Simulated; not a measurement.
# What HF and r²SCAN cost for C3H3F3S

C3H3F3S (SMILES FC=CSC(F)F) has 10 atoms, and is taken here as neutral and with spin multiplicity 1. A run at the r²SCAN-D4/def2-SVP level (117 basis functions) needed 1.5 s, on 2 threads of an Intel Xeon Platinum 8488C (Sapphire Rapids). Every run below took under ten seconds.

Neighbour distances: C–S 1.76 to 1.83 Å, C–F 1.34 Å, C–C 1.32 Å, C–H 1.08 to 1.10 Å. Single points, run with an electronic-structure code. Each one ran with 2 threads of an Intel Xeon Platinum 8488C (Sapphire Rapids).

| Method | Basis | Energy (hartree) | Wall time | Notes |
| --- | --- | --- | --- | --- |
| r²SCAN-D4 | def2-SVP (117 functions) | −813.13471 | 1.5 s | no search from other starts |
| HF | STO-3G (42 functions) | −801.20532 | 0.26 s |  |

No ratio is drawn from the two times, since the runs differ in settings.

The r²SCAN-D4/def2-SVP run was launched with `dft run input.yaml --threads 2 --pin off --max-ram 4350MiB --events-out events.jsonl --progress --plain --runs-dir runs`.

Times are wall-clock times, each measured once on a host shared with other jobs, which makes it rough. The program was a development build of December 2026, and later builds may differ in speed. Unless noted, its times include a search for a lower state from other starts. Results belong to these settings; their convergence is not shown here.
